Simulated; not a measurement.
How long does r²SCAN take for Gd2HgTl?

The system is a crystal of composition Gd2HgTl. A relaxation of cell and atoms at the r²SCAN level (4 atoms, 10×10×10 k mesh) finished in 3.6 min, on 1 thread of an Arm Neoverse V2.

Starting cell: 4 atoms, space group Fm-3m, edges of 5.336 Å, angles of 60°, 26.86 Å³ per atom. Relaxations of cell and atoms, computed with an electronic-structure code. Further output: populations. Settings: a 10×10×10 k mesh; spin-polarised.

Method  Basis        Relaxed volume (Å³/atom)  Gap (eV)  Net moment (μB)  Wall time  Hardware
PBE     PAW, 420 eV  27.54                     none      14.89            2.1 min    1 thread, Intel Xeon Platinum 8259CL (Cascade Lake)
r²SCAN  PAW, 500 eV  26.77                     none      15.15            3.6 min    1 thread, Arm Neoverse V2

No ratio is drawn from the two times, since the runs differ in hardware and settings.

The r²SCAN run was launched with:
    dft run input.yaml --threads 1 --pin off --max-ram 2560MiB --backend cpu --events-out ev --progress --plain --runs-dir out

Each time is the wall time of a single run on a host shared with other jobs, which makes it rough. The times of the program are those of a development build of December 2026. With spin, its times can include a search for a lower state. Some runs may not have reached the lowest state. Results belong to these settings; their convergence is not shown here.
